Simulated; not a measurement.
# The cost of calculations on C4H7NOSi

C4H7NOSi (SMILES C[SiH2]C(C#N)C=O) has 14 atoms, and is taken here as neutral and with spin multiplicity 1. A run at the CCSD(T)/def2-SVP level (137 basis functions) finished in 15 s, on 2 threads of an Intel Xeon 6975P-C (Granite Rapids).

Neighbour distances include: Si–C 1.87 to 1.94 Å, C–O 1.20 Å, C–N 1.16 Å, C–C 1.45 to 1.51 Å. Single points, computed with an electronic-structure code. Each one ran with 2 threads of an Intel Xeon 6975P-C (Granite Rapids).

| Method | Basis | Energy (hartree) | Correlation energy (hartree) | Wall time | Notes |
| --- | --- | --- | --- | --- | --- |
| MP2 | def2-TZVPP (326 functions) | −575.09649 | −1.18791 | 9.3 s | 11 frozen orbitals |
| CCSD(T) | def2-SVP (137 functions) | −574.53302 | −1.05731 | 15 s | 11 frozen orbitals |

No cost ratio is given, since the runs differ in settings.

Another geometry was used too. Neighbour distances include: Si–C 1.89 to 1.96 Å, C–O 1.20 Å, C–N 1.14 Å, C–C 1.42 to 1.48 Å. Single point, run with an electronic-structure code. Settings: def2-SVP (137 functions); no search from other starts. r²SCAN-D4 took 1.6 s on 2 threads of an Intel Xeon 6975P-C (Granite Rapids). Result: energy −575.58832 hartree, HOMO–LUMO gap 4.48 eV.

The CCSD(T)/def2-SVP run was launched with `dft run input.yaml --threads 2 --pin off --max-ram 5220MiB --events-out events.jsonl --progress --plain --runs-dir runs`.

Times are wall-clock times, each measured once on a shared host, where other jobs can slow it. The times of the program are those of a development build of December 2026. Unless noted, its times include a search for a lower state from other starts. Results belong to these settings; their convergence is not shown here.
